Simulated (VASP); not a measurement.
The cost of calculations on Ga2Ge2O3

The system is a crystal of composition Ga2Ge2O3. A run at the r²SCAN level (7 atoms, 12×12×4 k mesh) needed 5.4 min in VASP, with 4 MPI ranks on an Intel Xeon 6975P-C (Granite Rapids). Every run below took under ten minutes.

Cell: 7 atoms, space group P-3m1, edges of 3.018, 3.018 and 14.272 Å, angles of 90°, 90° and 120°, 16.08 Å³ per atom. Single points with forces and stress, computed with VASP 6.6.1. Settings: plane waves to 520 eV with PAW (Ga_d, Ge_d, O); no spin polarisation.

Method  k mesh   Gap (eV)  Pressure (GPa)  Largest force (eV/Å)  Wall time  Hardware                                                 Notes
PBE     12×12×2  none      0.0             0.002                 8.8 min    1 MPI rank, Intel Xeon Platinum 8488C (Sapphire Rapids)  also bands on a path
PBEsol  12×12×2  none      −4.1            0.326                 2.7 min    1 MPI rank, Intel Xeon Platinum 8488C (Sapphire Rapids)  also fields on a grid
r²SCAN  12×12×4  none      −4.3            0.510                 5.4 min    4 MPI ranks, Intel Xeon 6975P-C (Granite Rapids)

No ratio to PBE is drawn for r²SCAN, since the runs differ in hardware and settings. A busy host probably lengthened the runs of PBE and PBEsol.

The r²SCAN run was launched with:
    mpirun -np 4 vasp_std > vasp.out

Each time is the wall time of a single run on a host shared with other jobs, which makes it rough. The results hold for the settings shown, and need not be converged.
